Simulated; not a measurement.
# The cost of calculations on GaPF6

GaPF6 (SMILES F[P+](F)(F)[Ga-]([F])([F])[F]) has 8 atoms, and is taken here as neutral and with spin multiplicity 3, which need not be its ground state. A run at the PBE0/def2-SVPD level (200 basis functions) took 2.5 min, on 2 threads of an Arm Neoverse V1. Every run below took under five minutes.

Neighbour distances: Ga–P 2.55 Å, Ga–F 1.74 Å, P–F 1.57 Å. Single point, run with an electronic-structure code. Settings: def2-SVPD (200 functions); unrestricted. PBE0 took 2.5 min on 2 threads of an Arm Neoverse V1. Result: energy −2863.52326 hartree.

Another geometry was used too. Neighbour distances: Ga–P 2.47 Å, Ga–F 1.72 to 1.75 Å, P–F 1.56 to 1.57 Å. Single point, computed with an electronic-structure code. Settings: def2-SVP (134 functions); unrestricted; no search from other starts. r²SCAN-D4 took 12 s on 2 threads of an Arm Neoverse V1. Result: energy −2864.14442 hartree.

The PBE0/def2-SVPD run was launched with `dft run input.yaml --threads 2 --pin off --max-ram 6090MiB --events-out events.jsonl --progress --plain --runs-dir runs`.

Times are wall-clock times, each measured once on a host shared with other jobs, which makes it rough. The times of the program are those of a development build of December 2026. Unless noted, its times include a search for a lower state from other starts. The results hold for the settings shown, and need not be converged.
